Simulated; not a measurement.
# How long does B2PLYP take for CH6O2Si2?

CH6O2Si2 has 11 atoms, and is taken here with a charge of +1 and with spin multiplicity 2. A run at the B2PLYP/cc-pVDZ level (108 basis functions) finished in 11 s, on 4 threads of an Arm Neoverse V2. Every run below took under a minute.

Neighbour distances include: Si–O 1.65 to 1.67 Å, Si–C 1.83 Å, C–O 1.38 to 1.43 Å, Si–H 1.48 to 1.49 Å. Single points with forces, computed with an electronic-structure code. Settings: unrestricted. Each run used 4 threads of an Arm Neoverse V2.
- ωB97X-V (6-31G, 65 functions): 48 s; energy −770.41455 hartree
- B2PLYP (cc-pVDZ, 108 functions; 13 frozen orbitals; scalar-relativistic): 11 s; energy −771.55684 hartree

No ratio is drawn from the two times, since the runs differ in settings.

The B2PLYP/cc-pVDZ run was launched with `dft run in.yaml --threads 4 --pin off --events-out ev --progress --plain --max-ram 10444MiB`.

Times are wall-clock times, each measured once on a shared host, where other jobs can slow it. The times of the program are those of a development build of December 2026. Unless noted, its times include a search for a lower state from other starts. The results hold for the settings shown, and need not be converged.
